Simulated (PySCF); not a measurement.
# C6H14O2Si: results and run times by method

C6H14O2Si (SMILES CC(C)(C)[SiH]1OCCO1) has 23 atoms, and is taken here as neutral and with spin multiplicity 1. An NMR calculation at the PBE0/pcSseg-1 level (230 basis functions) took 50 s in PySCF, on 1 thread of an Arm Neoverse V1. Every run below took under a minute.

Neighbour distances include: Si–O 1.68 Å, Si–C 1.88 Å, C–O 1.41 Å, C–C 1.53 to 1.54 Å. NMR calculations, run with PySCF 2.14.0 (with in-house routines). Settings: pcSseg-1 (230 functions); density fitting. Each one ran with 1 thread of an Arm Neoverse V1.
- B97-2: 47 s; mean C shielding 146.1 ppm, mean H shielding 29.33 ppm, HOMO–LUMO gap 8.36 eV
- PBE0 (continuum solvent, benzene): 50 s; mean C shielding 146.9 ppm, mean H shielding 29.19 ppm, HOMO–LUMO gap 8.55 eV

No cost ratio is given, since the runs differ in settings.

Times are wall-clock times, each measured once on a shared host, where other jobs can slow it. The results hold for the settings shown, and need not be converged.
